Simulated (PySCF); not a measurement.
# C3H9BO2: results and run times by method

C3H9BO2 (SMILES COBCOC) has 15 atoms, and is taken here as neutral and with spin multiplicity 1. An NMR calculation at the PBE0/pcSseg-1 level (147 basis functions) needed 13 s in PySCF, on 1 thread of an Arm Neoverse V2.

Neighbour distances include: C–O 1.40 to 1.42 Å, B–O 1.32 Å, B–C 1.61 Å, C–H 1.09 to 1.10 Å. NMR calculations, computed with PySCF 2.14.0 (with in-house routines). Settings: density fitting. Each one ran with 1 thread of an Arm Neoverse V2.

| Method | Basis | Mean C shielding (ppm) | Mean H shielding (ppm) | HOMO–LUMO gap (eV) | Wall time | Notes |
| --- | --- | --- | --- | --- | --- | --- |
| PBE0 | pcSseg-1 (147 functions) | 120.8 | 27.69 | 7.80 | 13 s | continuum solvent, cyclohexane |
| WP04 | 6-311G** (162 functions) | 115.1 | 28.64 | 7.11 | 18 s |  |

No ratio is drawn from the two times, since the runs differ in settings.

Times are wall-clock times, each measured once on a host shared with other jobs, which makes it rough. The results hold for the settings shown, and need not be converged.
